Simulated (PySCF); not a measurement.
How long does PBE0 take for C8H11F3?

C8H11F3 has 22 atoms, and is taken here as neutral and with spin multiplicity 1. An NMR calculation at the PBE0/pcSseg-1 level (242 basis functions) finished in 89 s in PySCF, on 1 thread of an Arm Neoverse N1. Every run below took under ten minutes.

Neighbour distances: C–F 1.34 Å, C–C 1.50 to 1.86 Å, C–H 1.10 Å. NMR calculations, run with PySCF 2.14.0 (with in-house routines). Settings: density fitting. Each run used 1 thread of an Arm Neoverse N1.

Method   Basis                     Mean C shielding (ppm)  Mean H shielding (ppm)  HOMO–LUMO gap (eV)  Wall time  Notes
PBE0     pcSseg-1 (242 functions)  136.2                   29.86                   10.19               89 s       continuum solvent, chloroform
ωB97X-D  pcSseg-2 (550 functions)  134.0                   29.97                   12.74               8.6 min

No ratio is drawn from the two times, since the runs differ in settings.

Each time is the wall time of a single run on a host shared with other jobs, which makes it rough. Results belong to these settings; their convergence is not shown here.
